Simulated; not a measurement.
# The cost of calculations on Si63C63F

The system is a supercell of composition Si63C63F with a charge of +2 per cell. A run at the HSE06 level (127 atoms, 1×1×1 shifted k mesh) finished in 81 s, on one NVIDIA H100 GPU and 4 threads of an AMD EPYC 7R13 (Zen 3), building on an earlier run.

Cell: 127 atoms, edges of 12.388 Å, angles of 60°, 10.58 Å³ per atom. Single points with forces, run with an electronic-structure code. Settings: spin-polarised; total moment held. Hardware for each run: one NVIDIA H100 GPU and 4 threads of an AMD EPYC 7R13 (Zen 3).

| Method | Basis | k mesh | Gap (eV) | Largest force (eV/Å) | Net moment (μB) | Wall time | Notes |
| --- | --- | --- | --- | --- | --- | --- | --- |
| PBE | PAW (an earlier set), 420 eV | 2×2×2 shifted | none | 0.127 | 3.00 | 35 s | started from an earlier run; also populations, field gradients and analysis of states |
| r²SCAN | PAW (an earlier set), 500 eV | 2×2×2 shifted | 0.55 | 0.194 | 3.00 | 27 s |  |
| HSE06 | PAW (an earlier set), 420 eV | 1×1×1 shifted | 1.28 | 0.239 | 3.00 | 81 s | started from an earlier run; also populations, field gradients and analysis of states |

No ratio to PBE is drawn for r²SCAN or HSE06, since the runs differ in settings.

Times are wall-clock times, each measured once on a shared host, where other jobs can slow it. Other jobs may have used the GPU too. The program was a development build of December 2026, and later builds may differ in speed. With spin, its times can include a search for a lower state. Gaps lie between the cell's highest filled and lowest empty level on the k mesh. Results belong to these settings; their convergence is not shown here.
